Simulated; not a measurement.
The cost of calculations on C5H5NOSi

C5H5NOSi (SMILES N#Cc1cocc1[SiH3]) has 13 atoms, and is taken here as neutral and with spin multiplicity 1. A run at the CCSD(T)/def2-SVP level (141 basis functions) took 68 s, on 2 threads of an Intel Xeon at 2.5 GHz (Skylake/Cascade Lake).

Neighbour distances include: Si–C 1.87 Å, C–O 1.34 to 1.35 Å, C–N 1.16 Å, C–C 1.36 to 1.45 Å. Single points, run with an electronic-structure code. Hardware for each run: 2 threads of an Intel Xeon at 2.5 GHz (Skylake/Cascade Lake).

Method   Basis                       Energy (hartree)  Correlation energy (hartree)  Wall time  Notes
MP2      def2-TZVPP (329 functions)  −611.90203        −1.31201                      37 s       12 frozen orbitals
CCSD(T)  def2-SVP (141 functions)    −611.28108        −1.16069                      68 s       12 frozen orbitals

No cost ratio is given, since the runs differ in settings.

Another geometry was used too. Neighbour distances include: Si–C 1.88 Å, C–O 1.34 to 1.35 Å, C–N 1.15 Å, C–C 1.36 to 1.44 Å. Single point, run with an electronic-structure code. Settings: def2-SVP (141 functions); no search from other starts. r²SCAN-D4 took 5.1 s on 2 threads of an Intel Xeon at 2.5 GHz (Skylake/Cascade Lake). Result: energy −612.42486 hartree, HOMO–LUMO gap 4.83 eV.

The CCSD(T)/def2-SVP run was launched with:
    dft run input.yaml --threads 2 --pin off --max-ram 5220MiB --events-out events.jsonl --progress --plain --runs-dir runs

Each time is the wall time of a single run on a shared host, where other jobs can slow it. The times of the program are those of a development build of December 2026. Unless noted, its times include a search for a lower state from other starts. Results belong to these settings; their convergence is not shown here.
